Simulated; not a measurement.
# How long does r²SCAN take for C3H3Li?

C3H3Li has 7 atoms, and is taken here as neutral and with spin multiplicity 1. A run at the r²SCAN-D4/def2-SVP level (66 basis functions) finished in 1.0 s, on 2 threads of an Arm Neoverse V1.

Neighbour distances: C–C 1.27 to 1.33 Å, Li–C 2.01 to 2.32 Å, C–H 1.09 Å. No bond of normal length joins C3HLi, H and H, which come within 0.81 Å. Single points, run with an electronic-structure code. Each run used 2 threads of an Arm Neoverse V1.

| Method | Basis | Energy (hartree) | Wall time | Notes |
| --- | --- | --- | --- | --- |
| r²SCAN-D4 | def2-SVP (66 functions) | −123.25615 | 1.0 s | no search from other starts |
| HF | STO-3G (23 functions) | −121.01186 | 0.08 s |  |

No cost ratio is given, since the runs differ in settings.

The r²SCAN-D4/def2-SVP run was launched with `dft run input.yaml --threads 2 --pin off --max-ram 4350MiB --events-out events.jsonl --progress --plain --runs-dir runs`.

Each time is the wall time of a single run on a shared host, where other jobs can slow it. The program was a development build of December 2026, and later builds may differ in speed. Unless noted, its times include a search for a lower state from other starts. The results hold for the settings shown, and need not be converged.
